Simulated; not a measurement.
# What PBEsol and HSE06 cost for Zn16Te3S13

The system is a periodic cell of composition Zn16Te3S13. A run at the HSE06 level (64 atoms, 1×1×1 k mesh) took 22 s, on one NVIDIA GB200 GPU and 8 threads of an Arm Neoverse V2. Every run below took under a minute.

Cell: 64 atoms, space group P1, edges of 10.979 Å, angles of 90°, 20.68 Å³ per atom. Single point with forces, populations and analysis of states, computed with an electronic-structure code. Settings: plane waves to 420 eV with PAW; a 1×1×1 k mesh; no spin polarisation. HSE06 took 22 s on one NVIDIA GB200 GPU and 8 threads of an Arm Neoverse V2. Result: gap 2.41 eV, largest force 0.104 eV/Å.

Starting cell: 64 atoms, space group P1, edges of 10.982 Å, angles of 90°, 20.70 Å³ per atom. Relaxation of the atoms and part of the cell, computed with an electronic-structure code. Further output: populations. Settings: plane waves to 420 eV with PAW; a 1×1×1 shifted k mesh; no spin polarisation; symmetry off. PBEsol took 6.4 s on one NVIDIA GB200 GPU and 8 threads of an Arm Neoverse V2. Result: relaxed volume 20.68 Å³/atom, gap 2.36 eV.

The HSE06 run was launched with `dft run in.yaml --threads 8 --pin off --max-ram 118750MiB --runs-dir r --events-out ev --progress --plain --backend cuda --devices 0, --max-vram 170GiB`.

Times are wall-clock times, each measured once on a host shared with other jobs, which makes it rough. Other jobs may have used the GPU too. The times of the program are those of a development build of December 2026. Gaps are read on the k mesh, which can miss the band edges. Results belong to these settings; their convergence is not shown here.
